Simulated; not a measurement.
# What PBE and PBE0 cost for C12H22O4

C12H22O4 has 38 atoms, and is taken here with a charge of +1 and with spin multiplicity 2. A run at the PBE0-D4/def2-TZVP level (628 basis functions) needed 7.5 s, on one NVIDIA H100 GPU and 2 threads of an AMD EPYC 7R13 (Zen 3). Every run below took under ten seconds.

Neighbour distances: C–O 1.22 to 1.43 Å, C–C 1.53 to 1.57 Å, C–H 1.10 to 1.11 Å. Single points, run with an electronic-structure code. Settings: def2-TZVP (628 functions); unrestricted; no search from other starts; density fitting. Each one ran with one NVIDIA H100 GPU and 2 threads of an AMD EPYC 7R13 (Zen 3).

| Method | Energy (hartree) | Wall time | Notes |
| --- | --- | --- | --- |
| PBE-D4 | −770.50715 | 4.6 s | started from an earlier run |
| B97M-V | −771.34316 | 9.6 s | started from an earlier run |
| PBE0-D4 | −770.53703 | 7.5 s |  |

No ratio to PBE-D4 is drawn for B97M-V or PBE0-D4, because of different settings or a start from an earlier run.

The PBE0-D4 run was launched with `dft run in.yaml --threads 2 --pin off --events-out ev --progress --plain --max-ram 22528MiB --backend cuda --devices 0, --max-vram 18GiB`.

Times are wall-clock times, each measured once on a shared host, where other jobs can slow it. Other jobs may have used the GPU too. The program was a development build of December 2026, and later builds may differ in speed. The results hold for the settings shown, and need not be converged.
